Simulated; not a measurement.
# The cost of calculations on GaAlSiH5F

GaAlSiH5F has 9 atoms, and is taken here as neutral and with spin multiplicity 1. A run at the r²SCAN-D4/def2-SVP level (107 basis functions) took 1.1 s, on 2 threads of an Intel Xeon 6975P-C (Granite Rapids). Every run below took under ten seconds.

Neighbour distances include: Ga–Si 2.83 Å, Ga–Al 2.67 Å, Al–F 1.65 Å, Si–H 1.49 to 1.51 Å. Single points, run with an electronic-structure code. Each run used 2 threads of an Intel Xeon 6975P-C (Granite Rapids).

| Method | Basis | Energy (hartree) | HOMO–LUMO gap (eV) | Wall time | Notes |
| --- | --- | --- | --- | --- | --- |
| r²SCAN-D4 | def2-SVP (107 functions) | −2559.00133 | 2.52 | 1.1 s | no search from other starts |
| HF | STO-3G (46 functions) | −2526.23436 | – | 0.77 s |  |

No cost ratio is given, since the runs differ in settings.

The r²SCAN-D4/def2-SVP run was launched with `dft run input.yaml --threads 2 --pin off --max-ram 4350MiB --events-out events.jsonl --progress --plain --runs-dir runs`.

Times are wall-clock times, each measured once on a shared host, where other jobs can slow it. The times of the program are those of a development build of December 2026. Unless noted, its times include a search for a lower state from other starts. The results hold for the settings shown, and need not be converged.
